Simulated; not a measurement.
# Timings for C6H6F2O: r²SCAN and PBE0

C6H6F2O (SMILES Cc1ccc(C(F)F)o1) has 15 atoms, and is taken here as neutral and with spin multiplicity 3, which need not be its ground state. A run at the PBE0/def2-SVPD level (237 basis functions) took 15 s, on 4 threads of an Arm Neoverse V1. Every run below took under a minute.

Neighbour distances: C–F 1.35 Å, C–O 1.35 Å, C–C 1.36 to 1.49 Å, C–H 1.09 to 1.10 Å. Single point, run with an electronic-structure code. Settings: def2-SVPD (237 functions); unrestricted. PBE0 took 15 s on 4 threads of an Arm Neoverse V1. Result: energy −506.11541 hartree.

Another geometry was used too. Neighbour distances: C–F 1.36 Å, C–O 1.35 Å, C–C 1.36 to 1.49 Å, C–H 1.07 to 1.10 Å. Single point, computed with an electronic-structure code. Settings: def2-SVP (156 functions); unrestricted; no search from other starts. r²SCAN-D4 took 6.0 s on 4 threads of an Arm Neoverse V1. Result: energy −506.36608 hartree.

The PBE0/def2-SVPD run was launched with `dft run input.yaml --threads 4 --pin off --max-ram 7830MiB --events-out events.jsonl --progress --plain --runs-dir runs`.

Each time is the wall time of a single run on a shared host, where other jobs can slow it. The program was a development build of December 2026, and later builds may differ in speed. Unless noted, its times include a search for a lower state from other starts. Results belong to these settings; their convergence is not shown here.
